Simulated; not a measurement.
# What HF and r²SCAN cost for C3HAlNa

C3HAlNa (SMILES [CH]1[C]2[Al]3[Na][C]123) has 6 atoms, and is taken here as neutral and with spin multiplicity 2. A run at the r²SCAN-D4/def2-SVP level (80 basis functions) needed 3.9 s, on 1 thread of an Intel Xeon 6975P-C (Granite Rapids). Every run below took under ten seconds.

Neighbour distances include: Na–Al 2.73 Å, Al–C 1.95 to 2.07 Å, Na–C 2.47 Å, C–C 1.37 to 1.72 Å. Single points, computed with an electronic-structure code. Settings: unrestricted. Hardware for each run: 1 thread of an Intel Xeon 6975P-C (Granite Rapids).

| Method | Basis | Energy (hartree) | Wall time | Notes |
| --- | --- | --- | --- | --- |
| r²SCAN-D4 | def2-SVP (80 functions) | −519.12039 | 3.9 s | no search from other starts |
| HF | STO-3G (34 functions) | −511.38930 | 0.42 s |  |

No ratio is drawn from the two times, since the runs differ in settings. ⟨S²⟩ of the unrestricted determinant reaches 1.02, against 0.75 for a pure spin state.

The r²SCAN-D4/def2-SVP run was launched with `dft run input.yaml --threads 1 --pin off --max-ram 2610MiB --events-out events.jsonl --progress --plain --runs-dir runs`.

Each time is the wall time of a single run on a host shared with other jobs, which makes it rough. The times of the program are those of a development build of December 2026. Unless noted, its times include a search for a lower state from other starts. The results hold for the settings shown, and need not be converged.
